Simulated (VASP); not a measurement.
# Timings for HfZrSe3S: PBE and HSE06

The system is a slab of composition HfZrSe3S. A run at the HSE06 level (6 atoms, 6×6×1 k mesh) finished in 18 min in VASP, on one NVIDIA H100 GPU and 1 MPI rank on an AMD EPYC 7R13 (Zen 3).

Cell: 6 atoms, edges of 3.719, 3.719 and 42.500 Å, angles of 90°, 90° and 120°. Single points with forces and stress, run with VASP 6.6.1. Settings: plane waves to 400 eV with PAW (Hf_pv, S, Se, Zr_sv); a 6×6×1 k mesh; no spin polarisation. Each one ran with one NVIDIA H100 GPU and 1 MPI rank on an AMD EPYC 7R13 (Zen 3).

| Method | Gap (eV) | Largest force (eV/Å) | Wall time |
| --- | --- | --- | --- |
| PBE | 0.32 | 0.107 | 72 s |
| HSE06 | 0.99 | 0.387 | 18 min |

No ratio is drawn from the two times, since the runs differ in settings. From PBE to HSE06 the gap goes from 0.32 to 0.99 eV. The time of HSE06 includes a first step with PBE, which took 61 s. A busy host probably lengthened the runs of PBE and HSE06.

Each step of the HSE06 run was launched with `mpirun -np 1 vasp_std > vasp.out`.

Times are wall-clock times, each measured once on a shared host, where other jobs can slow it. Other jobs may have used the GPU too. Gaps lie between the cell's highest filled and lowest empty level on the k mesh. Results belong to these settings; their convergence is not shown here.
